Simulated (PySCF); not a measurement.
# What KT2 and PBE0 cost for C2H6F2Se

C2H6F2Se (SMILES C[Se](C)(F)F) has 11 atoms, and is taken here as neutral and with spin multiplicity 1. An NMR calculation at the PBE0/pcSseg-1 level (139 basis functions) took 18 s in PySCF, on 1 thread of an Arm Neoverse V1.

Neighbour distances: Se–F 1.86 Å, C–Se 1.92 Å, C–H 1.10 Å. NMR calculations, computed with PySCF 2.14.0 (with in-house routines). Settings: pcSseg-1 (139 functions); density fitting. Hardware for each run: 1 thread of an Arm Neoverse V1.
- KT2: 19 s; mean C shielding 137.8 ppm, mean H shielding 28.29 ppm, HOMO–LUMO gap 5.86 eV
- PBE0 (also field gradients and fields on a grid): 18 s; mean C shielding 139.6 ppm, mean H shielding 28.33 ppm, HOMO–LUMO gap 8.27 eV

No ratio is drawn from the two times, since the runs differ in settings.

Each time is the wall time of a single run on a shared host, where other jobs can slow it. The results hold for the settings shown, and need not be converged.
